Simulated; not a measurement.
# AlH2F3 at 2 levels of theory: results, times and hardware

AlH2F3 has 6 atoms, and is taken here as neutral and with spin multiplicity 1. A geometry optimisation at the BHLYP-D4/def2-SVP level (70 basis functions) needed 29 s, on 1 thread of an Arm Neoverse V2. Every run below took under a minute.

Neighbour distances at the start: Al–F 1.64 Å, Al–H 1.56 Å, F–H 0.92 Å. No bond of normal length joins AlHF2 and HF, which come within 1.87 Å. Geometry optimisation, run with an electronic-structure code. Settings: def2-SVP (70 functions). BHLYP-D4 took 29 s on 1 thread of an Arm Neoverse V2. Result: energy −542.89701 hartree, dipole 4.61 D.

Neighbour distances at the start: Al–F 1.69 Å, Al–H 1.57 Å, F–H 0.94 Å. No bond of normal length joins AlHF2 and HF, which come within 1.86 Å. Geometry optimisation, computed with an electronic-structure code. Settings: cc-pVDZ (70 functions). PBE-D4 took 23 s on 1 thread of an Arm Neoverse V1. Result: energy −542.88625 hartree, dipole 4.23 D.

The BHLYP-D4/def2-SVP run was launched with `dft run input.yaml --threads 1 --pin off --max-ram 2048MiB --backend cpu --events-out ev --progress --plain --runs-dir out`.

Each time is the wall time of a single run on a host shared with other jobs, which makes it rough. The program was a development build of December 2026, and later builds may differ in speed. Unless noted, its times include a search for a lower state from other starts. The results hold for the settings shown, and need not be converged.
